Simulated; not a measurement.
# C2H10BNSi at 3 levels of theory: results, times and hardware

C2H10BNSi (SMILES B[SiH](C)CN) has 15 atoms, and is taken here as neutral and with spin multiplicity 1. A geometry optimisation at the B3LYP/def2-SVP level (124 basis functions) finished in 1.8 min, on 2 threads of an Arm Neoverse V2. Every run below took under five minutes.

Neighbour distances include: Si–C 1.91 to 1.93 Å, B–Si 1.96 Å, C–N 1.46 Å, Si–H 1.49 Å. Single points, run with an electronic-structure code. Hardware for each run: 2 threads of an Intel Xeon 6975P-C (Granite Rapids).
- r²SCAN-D4 (def2-SVP, 124 functions; no search from other starts): 1.4 s; energy −450.93342 hartree, HOMO–LUMO gap 2.30 eV
- HF (STO-3G, 39 functions): 0.16 s; energy −444.33510 hartree

No ratio is drawn from the two times, since the runs differ in settings.

Neighbour distances at the start include: Si–C 1.80 to 1.84 Å, B–Si 1.93 Å, C–N 1.50 Å, Si–H 1.50 Å. Geometry optimisation, computed with an electronic-structure code. Settings: def2-SVP (124 functions). B3LYP took 1.8 min on 2 threads of an Arm Neoverse V2. Result: energy −451.13229 hartree, dipole 3.90 D.

The B3LYP/def2-SVP run was launched with `dft run input.yaml --threads 2 --pin off --max-ram 3072MiB --backend cpu --events-out ev --progress --plain --runs-dir out`.

Each time is the wall time of a single run on a host shared with other jobs, which makes it rough. The times of the program are those of a development build of December 2026. Unless noted, its times include a search for a lower state from other starts. Results belong to these settings; their convergence is not shown here.
